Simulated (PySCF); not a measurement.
GeSiNH4F3 at 9 levels of theory: results, times and hardware

GeSiNH4F3 has 10 atoms, and is taken here as neutral and with spin multiplicity 1. A run at the CCSD(T)/def2-SVP level (126 basis functions) needed 2.3 min in PySCF, on 4 threads of an Intel Xeon Platinum 8488C (Sapphire Rapids).

Neighbour distances include: Ge–F 1.71 Å, Ge–N 1.78 Å, Si–N 1.74 Å, Si–H 1.48 Å. Single points, computed with PySCF 2.14.0. Settings: def2-TZVPP (270 functions); density fitting. Each one ran with 2 threads of an Intel Xeon Platinum 8259CL (Cascade Lake).

Method     Energy (hartree)  HOMO–LUMO gap (eV)  Dipole (D)  Wall time  Notes
PBE-D4     −2722.70088       5.20                2.96        33 s
SVWN5      −2716.86004       5.02                3.09        25 s
r²SCAN-D4  −2723.33347       5.94                3.03        50 s
B3LYP-D4   −2723.59644       7.10                3.11        23 s
PBE0-D4    −2722.78673       7.66                3.11        24 s
ωB97M-V    −2723.28916       11.79               3.07        2.6 min
PBE-QIDH   −2722.28302       –                   –           24 s       23 frozen orbitals

On like hardware and at like settings, r²SCAN-D4 took about 1.5 times as long as PBE-D4, ωB97M-V about 4.8 times and PBE-QIDH about 0.72 times. A ratio under one can come from fewer iterations or a quieter host.

Neighbour distances include: Ge–F 1.71 Å, Ge–N 1.78 Å, Si–N 1.74 Å, Si–H 1.48 Å. Single points, run with PySCF 2.14.0. Settings: density fitting. Hardware for each run: 4 threads of an Intel Xeon Platinum 8488C (Sapphire Rapids).

Method   Basis                       Energy (hartree)  Correlation energy (hartree)  Wall time  Notes
MP2      def2-TZVPP (270 functions)  −2721.07118       −1.32610                      5.1 s      18 frozen orbitals
CCSD(T)  def2-SVP (126 functions)    −2720.00440       −1.09205                      2.3 min    18 frozen orbitals

No cost ratio is given, since the runs differ in settings.

The CCSD(T)/def2-SVP run was launched with:
    python input.py

Times are wall-clock times, each measured once on a shared host, where other jobs can slow it. Results belong to these settings; their convergence is not shown here.
